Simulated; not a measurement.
# What PBE and CCSD(T) cost for HfSiH7O7Cl

HfSiH7O7Cl has 17 atoms, and is taken here as neutral and with spin multiplicity 1. A run at the CCSD(T)/def2-TZVPP level took 43 s, on one NVIDIA H100 GPU and 4 threads of an AMD EPYC 7R13 (Zen 3). Every run below took under a minute.

Neighbour distances include: Hf–Si 3.11 Å, Hf–O 1.91 to 2.39 Å, Si–O 1.62 to 1.69 Å, Cl–H 1.57 Å. The geometry comes from a search for a transition state. Single points, computed with an electronic-structure code. Settings: def2-TZVPP; core potential. Each one ran with one NVIDIA H100 GPU and 4 threads of an AMD EPYC 7R13 (Zen 3).

| Method | Energy (hartree) | Dipole (D) | Wall time | Notes |
| --- | --- | --- | --- | --- |
| PBE-D4 | −1328.42628 | 3.67 | 4.5 s | also forces |
| r²SCAN-D4 | −1329.01447 | 3.76 | 6.5 s | also forces |
| B3LYP-D4 | −1329.36188 | 3.70 | 7.1 s | also forces |
| PBE0-D4 | −1328.44737 | 3.74 | 6.5 s | also forces |
| ωB97M-V | −1329.02353 | 3.73 | 7.1 s | also forces |
| PBE-QIDH | −1328.13123 | – | 4.5 s |  |
| MP2 | −1327.15829 | – | 4.9 s |  |
| CCSD(T) | −1327.26503 | – | 43 s |  |

No ratio to PBE-D4 is drawn for the higher levels, because of different settings or a GPU on a shared host.

Times are wall-clock times, each measured once on a shared host, where other jobs can slow it. Other jobs may have used the GPU too. The times of the program are those of a development build of December 2026. Unless noted, its times include a search for a lower state from other starts. Results belong to these settings; their convergence is not shown here.
